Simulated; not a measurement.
# Yb2Se3 at 2 levels of theory: results, times and hardware

The system is a crystal of composition Yb2Se3. A run at the r²SCAN level (10 atoms, 12×12×2 k mesh) finished in 1.9 min, on 1 thread of an Intel Xeon 6975P-C (Granite Rapids). Every run below took under five minutes.

Cell: 10 atoms, space group P6_3/mmc, edges of 4.286, 4.286 and 17.565 Å, angles of 90°, 90° and 120°, 27.94 Å³ per atom. Single points with forces and stress, computed with an electronic-structure code. Settings: no spin polarisation. Hardware for each run: 1 thread of an Intel Xeon 6975P-C (Granite Rapids).

| Method | Basis | k mesh | Gap (eV) | Pressure (GPa) | Largest force (eV/Å) | Wall time |
| --- | --- | --- | --- | --- | --- | --- |
| PBE | PAW, 420 eV | 6×6×2 | none | 0.1 | 0.041 | 17 s |
| r²SCAN | PAW, 500 eV | 12×12×2 | none | −1.1 | 0.068 | 1.9 min |

No ratio is drawn from the two times, since the runs differ in settings.

The r²SCAN run was launched with `dft run input.yaml --threads 1 --pin off --max-ram 2560MiB --backend cpu --events-out ev --progress --plain --runs-dir out`.

Each time is the wall time of a single run on a host shared with other jobs, which makes it rough. The times of the program are those of a development build of December 2026. The results hold for the settings shown, and need not be converged.
